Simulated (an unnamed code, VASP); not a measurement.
Timings for SrSiH6: r²SCAN

The system is a crystal of composition SrSiH6. A relaxation of cell and atoms at the r²SCAN+rVV10 level (8 atoms, 6×6×6 k mesh) needed 29 min in VASP, with 1 MPI rank on an Intel Xeon.

Starting cell: 8 atoms, space group R-3, edges of 4.234 Å, angles of 98.5°, 9.14 Å³ per atom. Relaxation of cell and atoms, run with VASP 6.6.1. Settings: plane waves to 600 eV with PAW (H, Si, Sr_sv); a 6×6×6 k mesh; no spin polarisation. r²SCAN+rVV10 took 29 min with 1 MPI rank on an Intel Xeon. Result: relaxed volume 9.44 Å³/atom, gap 2.58 eV.

The time of r²SCAN+rVV10 includes a first step with PBE, which took 27 s.

Starting cell: 8 atoms, space group P1, edges of 4.243, 4.217 and 4.245 Å, angles of 97.7°, 98.8° and 99.6°, 9.13 Å³ per atom. Relaxation of cell and atoms, run with the unnamed code. Settings: plane waves to 420 eV with PAW; a 4×4×4 k mesh; no spin polarisation; PBEsol. Result: relaxed volume 9.14 Å³/atom, gap 1.94 eV.

Each step of the r²SCAN+rVV10 run was launched with:
    mpirun -np 1 vasp_std > vasp.out

Times are wall-clock times, each measured once on a host shared with other jobs, which makes it rough. Gaps are read on the k mesh, which can miss the band edges. Results belong to these settings; their convergence is not shown here.
